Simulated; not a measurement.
The cost of calculations on C2B

C2B has 3 atoms, and is taken here with a charge of +1 and with spin multiplicity 5, which need not be its ground state. A run at the CCSD(T)/cc-pVTZ level (90 basis functions) finished in 13 s, on one NVIDIA H100 GPU and 2 threads of an AMD EPYC 7R13 (Zen 3). Every run below took under a minute.

Neighbour distances: C–C 1.24 Å, B–C 1.42 Å. Single points, computed with an electronic-structure code. Settings: cc-pVTZ (90 functions); unrestricted.

Method   Energy (hartree)  Correlation energy (hartree)  Wall time  Hardware                                            Notes
PBE      −100.19187        –                             2.8 s      1 × NVIDIA H100 + 2 threads, AMD EPYC 7R13 (Zen 3)
revPBE   −100.31599        –                             3.7 s      1 × NVIDIA H100 + 2 threads, AMD EPYC 7R13 (Zen 3)
r²SCAN   −100.29016        –                             6.5 s      1 × NVIDIA H100 + 2 threads, AMD EPYC 7R13 (Zen 3)
HF       −99.82771         –                             2.6 s      1 thread, AMD EPYC 7R13 (Zen 3)
B3LYP    −100.33486        –                             4.0 s      1 × NVIDIA H100 + 2 threads, AMD EPYC 7R13 (Zen 3)
PBE0     −100.20489        –                             4.3 s      1 × NVIDIA H100 + 2 threads, AMD EPYC 7R13 (Zen 3)
ωB97M-V  −100.28961        –                             4.7 s      1 × NVIDIA H100 + 2 threads, AMD EPYC 7R13 (Zen 3)
B2PLYP   −100.23987        –                             9.5 s      1 × NVIDIA H100 + 2 threads, AMD EPYC 7R13 (Zen 3)  3 frozen orbitals
RPA@PBE  −100.24947        −0.45080                      4.0 s      1 × NVIDIA H100 + 2 threads, AMD EPYC 7R13 (Zen 3)  3 frozen orbitals
CCSD(T)  −100.09149        −0.26378                      13 s       1 × NVIDIA H100 + 2 threads, AMD EPYC 7R13 (Zen 3)  3 frozen orbitals

No ratio to PBE is drawn for the higher levels, because of searches for a lower state. ⟨S²⟩ of the unrestricted determinant reaches 6.19, against 6.00 for a pure spin state. The T1 diagnostic reaches 0.046, so coupled cluster is less dependable here than usual.

The CCSD(T) run was launched with:
    dft run in.yaml --threads 2 --pin off --events-out ev --progress --plain --max-ram 16896MiB --backend cuda --devices 0, --max-vram 18GiB

Each time is the wall time of a single run on a host shared with other jobs, which makes it rough. Other jobs may have used the GPU too. The times of the program are those of a development build of December 2026. Unless noted, its times include a search for a lower state from other starts. The results hold for the settings shown, and need not be converged.
